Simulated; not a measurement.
# What PBE and r²SCAN cost for LiMnF4

The system is a crystal of composition LiMnF4. A run at the r²SCAN level (6 atoms, 6×6×10 k mesh) finished in 2.0 min, on 1 thread of an Arm Neoverse V1. Every run below took under five minutes.

Cell: 6 atoms, space group C2/m, edges of 4.528, 4.528 and 3.119 Å, angles of 92.4°, 92.4° and 87.1°, 10.63 Å³ per atom. Single points with forces, stress and populations, run with an electronic-structure code. Settings: spin-polarised.
- PBE (plane waves to 420 eV with PAW; 10×10×12 mesh; also analysis of states): 4.2 min on 2 threads of an Arm Neoverse N1; gap 0.96 eV, pressure 4.9 GPa, largest force 0.142 eV/Å, net moment 4.00 μB
- PBEsol (plane waves to 420 eV with PAW; 4×4×6 mesh): 15 s on 1 thread of an Arm Neoverse V1; gap 0.87 eV, pressure 0.3 GPa, largest force 0.261 eV/Å, net moment 4.00 μB
- r²SCAN (plane waves to 500 eV with PAW; 6×6×10 mesh; also fields on a grid): 2.0 min on 1 thread of an Arm Neoverse V1; gap 1.50 eV, pressure 0.2 GPa, largest force 0.174 eV/Å, net moment 4.00 μB

No ratio to PBE is drawn for r²SCAN, since the runs differ in hardware and settings.

The r²SCAN run was launched with `dft run input.yaml --threads 1 --pin off --max-ram 2560MiB --backend cpu --events-out ev --progress --plain --runs-dir out`.

Times are wall-clock times, each measured once on a shared host, where other jobs can slow it. The times of the program are those of a development build of December 2026. With spin, its times can include a search for a lower state. Gaps are read on the k mesh, which can miss the band edges. Some runs may not have reached the lowest state. The results hold for the settings shown, and need not be converged.
